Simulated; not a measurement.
# Timings for W9O: PBE and r²SCAN

The system is a slab of composition W9O. A relaxation of the atoms at the r²SCAN level (10 atoms, 16×16×1 k mesh) took 76 s, on 8 threads of an AMD EPYC 9R45 (Zen 5).

Starting cell: 10 atoms, edges of 2.741, 2.741 and 33.904 Å, angles of 90°, 90° and 70.5°. Relaxations of the atoms, computed with an electronic-structure code. Settings: a 16×16×1 k mesh; no spin polarisation.
- PBE (plane waves to 420 eV with PAW): 1.9 min on 8 threads of an Arm Neoverse V1; no gap
- r²SCAN (plane waves to 500 eV with PAW): 76 s on 8 threads of an AMD EPYC 9R45 (Zen 5); no gap

No ratio is drawn from the two times, since the runs differ in hardware and settings.

The r²SCAN run was launched with `dft run input.yaml --threads 8 --pin off --max-ram 20480MiB --backend cpu --events-out ev --progress --plain --runs-dir out`.

Each time is the wall time of a single run on a host shared with other jobs, which makes it rough. The times of the program are those of a development build of December 2026. Results belong to these settings; their convergence is not shown here.
